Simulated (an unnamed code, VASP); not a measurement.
# Timings for MgZn3S4: PBE, HSE06 and more

The system is a crystal of composition MgZn3S4. A run at the HSE06 level (8 atoms, 4×4×4 k mesh) needed 53 s in the unnamed code, on one NVIDIA H100 GPU and 2 threads of an AMD EPYC 7R13 (Zen 3).

Cell: 8 atoms, space group Pm-3m, edges of 5.099 Å, angles of 90°, 16.57 Å³ per atom. Single points with forces and stress, run with the unnamed code. Settings: no spin polarisation.

| Method | Basis | k mesh | Gap (eV) | Pressure (GPa) | Wall time | Hardware | Notes |
| --- | --- | --- | --- | --- | --- | --- | --- |
| PBE | PAW, 420 eV | 6×6×6 | none | 2.0 | 6.4 s | 2 threads, AMD EPYC 7R13 (Zen 3) | also bands on a path and fields on a grid |
| r²SCAN | PAW, 500 eV | 4×4×4 | 0.20 | 0.0 | 4.7 s | 2 threads, Arm Neoverse V2 |  |
| HSE06 | PAW, 420 eV | 4×4×4 | 0.81 | 0.5 | 53 s | 1 × NVIDIA H100 + 2 threads, AMD EPYC 7R13 (Zen 3) | also bands on a path |

No ratio to PBE is drawn for r²SCAN or HSE06, since the runs differ in hardware and settings.

Starting cell: 8 atoms, space group Pm-3m, edges of 5.061 Å, angles of 90°, 16.20 Å³ per atom. Relaxation of cell and atoms, run with VASP 6.6.1. Settings: plane waves to 660 eV with PAW (Mg, S, Zn); a 4×4×4 k mesh; no spin polarisation; r²SCAN+rVV10 with 1 MPI rank on an Intel Xeon. Result: relaxed volume 16.39 Å³/atom, gap 0.18 eV.

Each step of the r²SCAN+rVV10 run was launched with `mpirun -np 1 vasp_std > vasp.out`.

Times are wall-clock times, each measured once on a shared host, where other jobs can slow it. Other jobs may have used the GPU too. The unnamed code was a development build of December 2026, and later builds may differ in speed. Gaps are read on the k mesh, which can miss the band edges. Results belong to these settings; their convergence is not shown here.
